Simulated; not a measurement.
Timings for RuCu6: PBE and r²SCAN

The system is a crystal of composition RuCu6. A run at the r²SCAN level (14 atoms, 12×12×2 k mesh) finished in 2.2 min, on 1 thread of an Intel Xeon 6975P-C (Granite Rapids). Every run below took under five minutes.

Cell: 14 atoms, space group P4/nmm, edges of 2.649, 2.649 and 24.602 Å, angles of 90°, 12.33 Å³ per atom. Single points with forces and stress, run with an electronic-structure code. Settings: no spin polarisation. Each one ran with 1 thread of an Intel Xeon 6975P-C (Granite Rapids).

Method  Basis        k mesh   Gap (eV)  Pressure (GPa)  Largest force (eV/Å)  Wall time
PBE     PAW, 420 eV  8×8×1    none      0.3             0.132                 18 s
r²SCAN  PAW, 500 eV  12×12×2  none      −6.3            0.125                 2.2 min

No ratio is drawn from the two times, since the runs differ in settings.

The r²SCAN run was launched with:
    dft run input.yaml --threads 1 --pin off --max-ram 2560MiB --backend cpu --events-out ev --progress --plain --runs-dir out

Each time is the wall time of a single run on a shared host, where other jobs can slow it. The program was a development build of December 2026, and later builds may differ in speed. The results hold for the settings shown, and need not be converged.
